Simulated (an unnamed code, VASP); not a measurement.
# Timings for PbS2: PBE, G₀W₀@PBE and more

The system is a crystal of composition PbS2. A run at the G₀W₀@PBE level (3 atoms, 6×6×4 k mesh) needed 70 s in the unnamed code, on one NVIDIA H100 GPU and 2 threads of an AMD EPYC 7R13 (Zen 3).

Cell: 3 atoms, space group P-3m1, edges of 3.825, 3.825 and 5.758 Å, angles of 90°, 90° and 120°, 24.32 Å³ per atom. Single points, computed with the unnamed code. Settings: a 6×6×4 k mesh; no spin polarisation.

| Method | Basis | Gap (eV) | Pressure (GPa) | Largest force (eV/Å) | Wall time | Hardware | Notes |
| --- | --- | --- | --- | --- | --- | --- | --- |
| PBE | PAW, 420 eV | 0.31 | 2.8 | 0.198 | 0.69 s | 4 threads, Arm Neoverse V1 | also forces and stress |
| r²SCAN | PAW, 500 eV | 0.55 | 0.9 | 0.029 | 3.8 s | 4 threads, Arm Neoverse N1 | also forces, stress and fields on a grid |
| HSE06 | PAW, 420 eV | 0.95 | −0.6 | 0.350 | 75 s | 2 threads, Intel Xeon Platinum 8559C (Emerald Rapids) | also forces, stress and bands on a path |
| PBE0 | PAW, 420 eV | 1.57 | −0.9 | 0.395 | 77 s | 2 threads, Intel Xeon Platinum 8488C (Sapphire Rapids) | also forces, stress and bands on a path |
| G₀W₀@HSE06 | PAW, 420 eV | 0.98 | – | – | 74 s | 1 × NVIDIA H100 + 2 threads, AMD EPYC 7R13 (Zen 3) | 400 empty bands; screening to 180 eV; contour deformation |
| G₀W₀@PBE | PAW, 420 eV | 0.59 | – | – | 70 s | 1 × NVIDIA H100 + 2 threads, AMD EPYC 7R13 (Zen 3) | 776 empty bands; screening to 260 eV; contour deformation |
| G₀W₀@PBE0 | PAW, 420 eV | 1.15 | – | – | 81 s | 1 × NVIDIA H100 + 2 threads, AMD EPYC 7R13 (Zen 3) | 400 empty bands; screening to 180 eV; contour deformation |

No ratio to PBE is drawn for the higher levels, since the runs differ in hardware and settings. From PBE to HSE06 the gap goes from 0.31 to 0.95 eV. The 0.98 eV of G₀W₀@HSE06 is a quasiparticle gap; its starting point has 0.95 eV.

The cell is the same as above. Single points with forces and stress, run with VASP 6.6.1. Settings: no spin polarisation.

| Method | Basis | k mesh | Gap (eV) | Pressure (GPa) | Largest force (eV/Å) | Notes |
| --- | --- | --- | --- | --- | --- | --- |
| PBE | PAW (Pb_d, S), 520 eV | 12×12×4 | 0.27 | 2.7 | 0.211 |  |
| r²SCAN | PAW (Pb_d, S), 520 eV | 6×6×4 | 0.56 | 0.9 | 0.020 |  |
| PBE0 | PAW (Pb_d, S), 400 eV | 6×6×4 | 1.62 | −1.0 | 0.394 | also fields on a grid |

Starting cell: 3 atoms, space group P-3m1, edges of 3.831, 3.831 and 6.170 Å, angles of 90°, 90° and 120°, 26.15 Å³ per atom. Relaxation of cell and atoms, computed with the unnamed code. Settings: plane waves to 500 eV with PAW; a 12×12×6 k mesh; no spin polarisation. r²SCAN took 1.7 min on 1 thread of an Intel Xeon at 2.7 GHz. Result: relaxed volume 25.66 Å³/atom, gap 0.74 eV.

The r²SCAN (unnamed code, relaxation) run was launched with `dft run input.yaml --threads 1 --pin off --max-ram 2560MiB --backend cpu --events-out ev --progress --plain --runs-dir out`.

Each time is the wall time of a single run on a host shared with other jobs, which makes it rough. Other jobs may have used the GPU too. The times of the unnamed code are those of a development build of December 2026. Gaps are read on the k mesh, which can miss the band edges. The results hold for the settings shown, and need not be converged.
